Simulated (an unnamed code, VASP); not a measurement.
The cost of calculations on Cs2SnSb2

The system is a crystal of composition Cs2SnSb2. A relaxation of cell and atoms at the r²SCAN+rVV10 level (5 atoms, 6×6×6 k mesh) finished in 3.9 min in the unnamed code, on 2 threads of an Arm Neoverse V2.

Starting cell: 5 atoms, space group Immm, edges of 7.602 Å, angles of 148.9°, 110.8° and 77.8°, 41.66 Å³ per atom. Relaxation of cell and atoms, computed with the unnamed code. Settings: plane waves to 500 eV with PAW; a 6×6×6 k mesh; no spin polarisation. r²SCAN+rVV10 took 3.9 min on 2 threads of an Arm Neoverse V2. Result: relaxed volume 43.09 Å³/atom, no gap.

Another cell: 5 atoms, space group Immm, edges of 9.688 Å, angles of 135.7°, 160.8° and 48.7°, 41.74 Å³ per atom. Single point with forces and stress, run with VASP 6.6.1. Settings: plane waves to 500 eV with PAW (Cs_sv, Sb, Sn_d); a 6×6×6 k mesh; no spin polarisation; PBEsol, with 1 MPI rank on an AMD EPYC (Zen 5). Result: no gap, pressure 0.1 GPa.

The r²SCAN+rVV10 run was launched with:
    dft run input.yaml --threads 2 --pin off --max-ram 2211MiB --backend cpu --events-out ev --progress --plain --runs-dir out

Each time is the wall time of a single run on a host shared with other jobs, which makes it rough. The times of the unnamed code are those of a development build of December 2026. Results belong to these settings; their convergence is not shown here.
